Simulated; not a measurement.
What HF and r²SCAN cost for C5H7Cl3

C5H7Cl3 (SMILES C=CC(Cl)C(C)(Cl)Cl) has 15 atoms, and is taken here as neutral and with spin multiplicity 1. A run at the r²SCAN-D4/def2-SVP level (159 basis functions) took 2.1 s, on 4 threads of an Arm Neoverse V2. Every run below took under ten seconds.

Neighbour distances: C–Cl 1.78 to 1.79 Å, C–C 1.32 to 1.53 Å, C–H 1.08 to 1.09 Å. Single points, run with an electronic-structure code. Each run used 4 threads of an Arm Neoverse V2.

Method     Basis                     Energy (hartree)  Wall time  Notes
r²SCAN-D4  def2-SVP (159 functions)  −1574.54557       2.1 s      no search from other starts
HF         STO-3G (59 functions)     −1554.80135       0.22 s

No ratio is drawn from the two times, since the runs differ in settings.

The r²SCAN-D4/def2-SVP run was launched with:
    dft run input.yaml --threads 4 --pin off --max-ram 7830MiB --events-out events.jsonl --progress --plain --runs-dir runs

Each time is the wall time of a single run on a host shared with other jobs, which makes it rough. The program was a development build of December 2026, and later builds may differ in speed. Unless noted, its times include a search for a lower state from other starts. Results belong to these settings; their convergence is not shown here.
